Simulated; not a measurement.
Timings for C4H9BGe: r²SCAN, CCSD(T) and more

C4H9BGe (SMILES BC=CC=[CH][GeH3]) has 15 atoms, and is taken here as neutral and with spin multiplicity 1. A run at the CCSD(T)/def2-SVP level (147 basis functions) took 50 s, on 2 threads of an Arm Neoverse V2. Every run below took under a minute.

Neighbour distances include: Ge–C 1.95 Å, C–C 1.36 to 1.45 Å, B–C 1.54 Å, Ge–H 1.53 to 1.54 Å. Single points, run with an electronic-structure code. Each one ran with 2 threads of an Arm Neoverse V2.

Method   Basis                       Energy (hartree)  Correlation energy (hartree)  Wall time  Notes
MP2      def2-TZVPP (329 functions)  −2257.76770       −1.00545                      14 s       14 frozen orbitals
CCSD(T)  def2-SVP (147 functions)    −2257.24276       −0.94126                      50 s       14 frozen orbitals

No ratio is drawn from the two times, since the runs differ in settings.

Another geometry was used too. Neighbour distances include: Ge–C 1.94 Å, C–C 1.34 to 1.44 Å, B–C 1.54 Å, Ge–H 1.49 Å. Single point, run with an electronic-structure code. Settings: def2-SVP (147 functions); no search from other starts. r²SCAN-D4 took 2.8 s on 2 threads of an Arm Neoverse V2. Result: energy −2259.10104 hartree, HOMO–LUMO gap 3.39 eV.

The CCSD(T)/def2-SVP run was launched with:
    dft run input.yaml --threads 2 --pin off --max-ram 5220MiB --events-out events.jsonl --progress --plain --runs-dir runs

Times are wall-clock times, each measured once on a host shared with other jobs, which makes it rough. The program was a development build of December 2026, and later builds may differ in speed. Unless noted, its times include a search for a lower state from other starts. The results hold for the settings shown, and need not be converged.
